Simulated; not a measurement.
# Si128Cl at 2 levels of theory: results, times and hardware

The system is a supercell of composition Si128Cl with a charge of −1 per cell. A run at the HSE06 level (129 atoms, 1×1×1 shifted k mesh) needed 35 s, on one NVIDIA H100 GPU and 4 threads of an AMD EPYC 7R13 (Zen 3). Every run below took under a minute.

Cell: 129 atoms, edges of 15.471 Å, angles of 60°, 20.30 Å³ per atom. Single points with forces, run with an electronic-structure code. Settings: a 1×1×1 shifted k mesh; no spin polarisation. Each run used one NVIDIA H100 GPU and 4 threads of an AMD EPYC 7R13 (Zen 3).

| Method | Basis | Gap (eV) | Largest force (eV/Å) | Wall time |
| --- | --- | --- | --- | --- |
| r²SCAN | PAW (an earlier set), 500 eV | 0.57 | 0.045 | 5.0 s |
| HSE06 | PAW (an earlier set), 420 eV | 0.92 | 0.095 | 35 s |

No ratio is drawn from the two times, since the runs differ in settings.

Each time is the wall time of a single run on a host shared with other jobs, which makes it rough. Other jobs may have used the GPU too. The program was a development build of December 2026, and later builds may differ in speed. Gaps lie between the cell's highest filled and lowest empty level on the k mesh. Results belong to these settings; their convergence is not shown here.
